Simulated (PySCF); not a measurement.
Timings for C9H10P: CAM-B3LYP and PBE0

C9H10P (SMILES CC1=Cc2ccccc2[PH2+]1) has 20 atoms, and is taken here with a charge of +1 and with spin multiplicity 1. An NMR calculation at the PBE0/pcSseg-1 level (227 basis functions) needed 49 s in PySCF, on 1 thread of an Arm Neoverse V2.

Neighbour distances: C–P 1.78 to 1.80 Å, C–C 1.35 to 1.49 Å, P–H 1.41 Å, C–H 1.09 to 1.10 Å. NMR calculations, run with PySCF 2.14.0 (with in-house routines). Settings: pcSseg-1 (227 functions); density fitting. Hardware for each run: 1 thread of an Arm Neoverse V2.

Method     Mean C shielding (ppm)  Mean H shielding (ppm)  HOMO–LUMO gap (eV)  Wall time  Notes
CAM-B3LYP  54.2                    25.18                   6.94                67 s
PBE0       58.8                    25.01                   4.88                49 s       continuum solvent, tetrahydrofuran

No ratio is drawn from the two times, since the runs differ in settings.

Each time is the wall time of a single run on a host shared with other jobs, which makes it rough. The results hold for the settings shown, and need not be converged.
